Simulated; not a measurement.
# Timings for C4N4Sn: LDA, CCSD(T) and more

C4N4Sn (SMILES N#[C][Sn]([C]#N)([C]#N)[C]#N) has 9 atoms, and is taken here as neutral and with spin multiplicity 1. A run at the CCSD(T)/def2-TZVPP level (298 basis functions) finished in 26 s, on one NVIDIA H100 GPU and 2 threads of an AMD EPYC 7R13 (Zen 3). Every run below took under a minute.

Neighbour distances: Sn–C 2.07 Å, C–N 1.15 Å. Single points, run with an electronic-structure code. Settings: core potential. Each one ran with one NVIDIA H100 GPU and 2 threads of an AMD EPYC 7R13 (Zen 3).

| Method | Basis | Energy (hartree) | Correlation energy (hartree) | HOMO–LUMO gap (eV) | Wall time | Notes |
| --- | --- | --- | --- | --- | --- | --- |
| LDA | def2-TZVPP (298 functions) | −582.28698 | – | 5.91 | 17 s |  |
| BLYP-D4 | def2-TZVPP (298 functions) | −585.68670 | – | 6.06 | 21 s |  |
| B97M-V | def2-TZVPP (298 functions) | −585.75635 | – | 6.72 | 21 s |  |
| r²SCAN-D4 | def2-TZVPP (298 functions) | −585.65454 | – | 6.58 | 20 s | also forces |
| CAM-B3LYP-D4 | def2-TZVPP (298 functions) | −585.60234 | – | 11.08 | 17 s |  |
| HSE06-D4 | def2-TZVPP (298 functions) | −585.33020 | – | 7.75 | 20 s |  |
| PBE0-D4 | def2-TZVPP (298 functions) | −585.35051 | – | 8.54 | 15 s |  |
| PBE-QIDH | def2-TZVPP (298 functions) | −585.09377 | – | – | 23 s | 12 frozen orbitals |
| MP2 | def2-QZVPP (538 functions) | −584.66459 | −1.93103 | – | 23 s | 12 frozen orbitals |
| RPA@PBE | def2-TZVPP (298 functions) | −585.04453 | −2.42246 | – | 20 s | 12 frozen orbitals |
| CCSD(T) | def2-TZVPP (298 functions) | −584.42485 | −1.70654 | – | 26 s | 12 frozen orbitals |

No ratio to LDA/def2-TZVPP is drawn for the higher levels, because of different settings or a GPU on a shared host. A busy host probably lengthened these runs.

The CCSD(T)/def2-TZVPP run was launched with `dft run in.yaml --threads 2 --pin off --events-out ev --progress --plain --max-ram 32768MiB --backend cuda --devices 0, --max-vram 18GiB`.

Times are wall-clock times, each measured once on a host shared with other jobs, which makes it rough. Other jobs may have used the GPU too. The times of the program are those of a development build of December 2026. Unless noted, its times include a search for a lower state from other starts. The results hold for the settings shown, and need not be converged.
